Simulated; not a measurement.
# How long does r²SCAN take for Be4Os?

The system is a crystal of composition Be4Os. A run at the r²SCAN level (5 atoms, 14×14×14 k mesh) took 2.4 min, on 1 thread of an Intel Xeon at 2.7 GHz.

Cell: 5 atoms, space group I4/m, edges of 4.228 Å, angles of 97.7°, 97.7° and 137.1°, 9.58 Å³ per atom. Single points with forces, stress, bands on a path, DOS, Bader charges, populations and fields on a grid, run with an electronic-structure code. Settings: a 14×14×14 k mesh; no spin polarisation. Hardware for each run: 1 thread of an Intel Xeon at 2.7 GHz.
- PBE (plane waves to 420 eV with PAW): 1.9 min; no gap, pressure 0.0 GPa, largest force 0.003 eV/Å
- r²SCAN (plane waves to 500 eV with PAW): 2.4 min; no gap, pressure −1.6 GPa, largest force 0.062 eV/Å

No cost ratio is given, since the runs differ in settings.

The r²SCAN run was launched with `dft run input.yaml --threads 1 --pin off --max-ram 2560MiB --backend cpu --events-out ev --progress --plain --runs-dir out`.

Each time is the wall time of a single run on a host shared with other jobs, which makes it rough. The program was a development build of December 2026, and later builds may differ in speed. Results belong to these settings; their convergence is not shown here.
